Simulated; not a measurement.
# What r²SCAN and CCSD(T) cost for CHAgFSi

CHAgFSi (SMILES [CH]=[Si](F)[Ag]) has 5 atoms, and is taken here as neutral and with spin multiplicity 2. A run at the CCSD(T)/def2-SVP level (82 basis functions) finished in 88 s, on 1 thread of an Intel Xeon at 2.5 GHz (Skylake/Cascade Lake).

Neighbour distances: Ag–Si 2.36 Å, Si–F 1.65 Å, Si–C 1.70 Å, C–H 1.10 Å. Single points, run with an electronic-structure code. Settings: unrestricted; core potential. Hardware for each run: 1 thread of an Intel Xeon at 2.5 GHz (Skylake/Cascade Lake).
- PBE0 (def2-TZVPD, 169 functions; also forces): 36 s; energy −574.77950 hartree, dipole 5.04 D
- MP2 (def2-TZVPP, 174 functions; 7 frozen orbitals): 32 s; energy −574.11494 hartree, correlation energy −1.14933 hartree
- CCSD(T) (def2-SVP, 82 functions; 7 frozen orbitals): 88 s; energy −573.39415 hartree, correlation energy −0.74317 hartree

No ratio to PBE0/def2-TZVPD is drawn for MP2/def2-TZVPP or CCSD(T)/def2-SVP, since the runs differ in settings. ⟨S²⟩ of the unrestricted determinant reaches 1.22, against 0.75 for a pure spin state.

Another geometry was used too. Neighbour distances: Ag–Si 2.50 Å, Si–F 1.64 Å, Si–C 1.79 Å, C–H 1.09 Å. Single point, run with an electronic-structure code. Settings: def2-SVP (82 functions); unrestricted; no search from other starts; core potential. r²SCAN-D4 took 12 s on 1 thread of an Intel Xeon at 2.5 GHz (Skylake/Cascade Lake). Result: energy −574.67679 hartree.

The CCSD(T)/def2-SVP run was launched with `dft run input.yaml --threads 1 --pin off --max-ram 2610MiB --events-out events.jsonl --progress --plain --runs-dir runs`.

Times are wall-clock times, each measured once on a shared host, where other jobs can slow it. The times of the program are those of a development build of December 2026. Unless noted, its times include a search for a lower state from other starts. The results hold for the settings shown, and need not be converged.
